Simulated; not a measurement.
# Timings for CH3GaN: r²SCAN, CCSD(T) and more

CH3GaN (SMILES [CH2][NH][Ga]) has 6 atoms, and is taken here as neutral and with spin multiplicity 2. A run at the CCSD(T)/def2-SVP level (75 basis functions) took 19 s, on 1 thread of an Arm Neoverse V2.

Neighbour distances: Ga–N 1.94 Å, C–N 1.35 Å, N–H 1.02 Å, C–H 1.09 Å. Single points, computed with an electronic-structure code. Settings: unrestricted. Each one ran with 1 thread of an Arm Neoverse V2.
- PBE0 (def2-TZVPD, 155 functions; also forces): 13 s; energy −2019.14482 hartree, dipole 0.78 D
- MP2 (def2-TZVPP, 152 functions; 11 frozen orbitals): 20 s; energy −2017.87679 hartree, correlation energy −0.56338 hartree
- CCSD(T) (def2-SVP, 75 functions; 11 frozen orbitals): 19 s; energy −2017.47762 hartree, correlation energy −0.52257 hartree

No ratio to PBE0/def2-TZVPD is drawn for MP2/def2-TZVPP or CCSD(T)/def2-SVP, since the runs differ in settings.

Another geometry was used too. Neighbour distances: Ga–N 1.96 Å, C–N 1.40 Å, N–H 1.01 Å, C–H 1.08 to 1.09 Å. Single point, computed with an electronic-structure code. Settings: def2-SVP (75 functions); unrestricted; no search from other starts. r²SCAN-D4 took 4.8 s on 1 thread of an Arm Neoverse V2. Result: energy −2019.08238 hartree.

The CCSD(T)/def2-SVP run was launched with `dft run input.yaml --threads 1 --pin off --max-ram 2610MiB --events-out events.jsonl --progress --plain --runs-dir runs`.

Times are wall-clock times, each measured once on a shared host, where other jobs can slow it. The times of the program are those of a development build of December 2026. Unless noted, its times include a search for a lower state from other starts. Results belong to these settings; their convergence is not shown here.
